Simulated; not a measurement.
# CaMgGe: results and run times by method

The system is a crystal of composition CaMgGe. A relaxation of cell and atoms at the r²SCAN level (12 atoms, 6×8×6 k mesh) took 10 min, on 1 thread of an Arm Neoverse V2.

Starting cell: 12 atoms, space group Pnma, edges of 7.509, 4.439 and 8.332 Å, angles of 90°, 23.14 Å³ per atom. Relaxations of cell and atoms, run with an electronic-structure code. Settings: a 6×8×6 k mesh; no spin polarisation.

| Method | Basis | Relaxed volume (Å³/atom) | Gap (eV) | Wall time | Hardware |
| --- | --- | --- | --- | --- | --- |
| PBE | PAW, 420 eV | 23.54 | none | 18 min | 1 thread, Intel Xeon at 2.5 GHz (Skylake/Cascade Lake) |
| r²SCAN | PAW, 500 eV | 23.11 | 0.19 | 10 min | 1 thread, Arm Neoverse V2 |

No cost ratio is given, since the runs differ in hardware and settings.

The r²SCAN run was launched with `dft run input.yaml --threads 1 --pin off --max-ram 2560MiB --backend cpu --events-out ev --progress --plain --runs-dir out`.

Each time is the wall time of a single run on a shared host, where other jobs can slow it. The times of the program are those of a development build of December 2026. Gaps are read on the k mesh, which can miss the band edges. Results belong to these settings; their convergence is not shown here.
